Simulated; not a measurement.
# C2H4Al2 at 3 levels of theory: results, times and hardware

C2H4Al2 has 8 atoms, and is taken here as neutral and with spin multiplicity 1. A run at the CCSD(T)/def2-TZVP level (160 basis functions) needed 34 s, on 2 threads of an Intel Xeon at 2.5 GHz (Skylake/Cascade Lake). Every run below took under a minute.

Neighbour distances include: Al–Al 2.59 Å, Al–C 1.92 to 2.20 Å, C–C 1.34 Å, Al–H 1.59 Å. Single points, computed with an electronic-structure code. Hardware for each run: 2 threads of an Intel Xeon at 2.5 GHz (Skylake/Cascade Lake).
- PBE0 (def2-TZVPD, 196 functions; also forces): 11 s; energy −563.12384 hartree, HOMO–LUMO gap 4.74 eV, dipole 2.08 D
- CCSD(T) (def2-TZVP, 160 functions; 12 frozen orbitals): 34 s; energy −562.38860 hartree, correlation energy −0.52008 hartree

No ratio is drawn from the two times, since the runs differ in settings.

Another geometry was used too. Neighbour distances include: Al–Al 2.64 Å, Al–C 1.99 to 2.41 Å, C–C 1.36 Å, Al–H 1.57 to 1.58 Å. Single point, computed with an electronic-structure code. Settings: def2-SVP (84 functions); no search from other starts. r²SCAN-D4 took 2.8 s on 2 threads of an Intel Xeon at 2.5 GHz (Skylake/Cascade Lake). Result: energy −563.05726 hartree, HOMO–LUMO gap 2.33 eV.

The CCSD(T)/def2-TZVP run was launched with `dft run input.yaml --threads 2 --pin off --max-ram 4350MiB --events-out events.jsonl --progress --plain --runs-dir runs`.

Each time is the wall time of a single run on a shared host, where other jobs can slow it. The times of the program are those of a development build of December 2026. Unless noted, its times include a search for a lower state from other starts. Results belong to these settings; their convergence is not shown here.
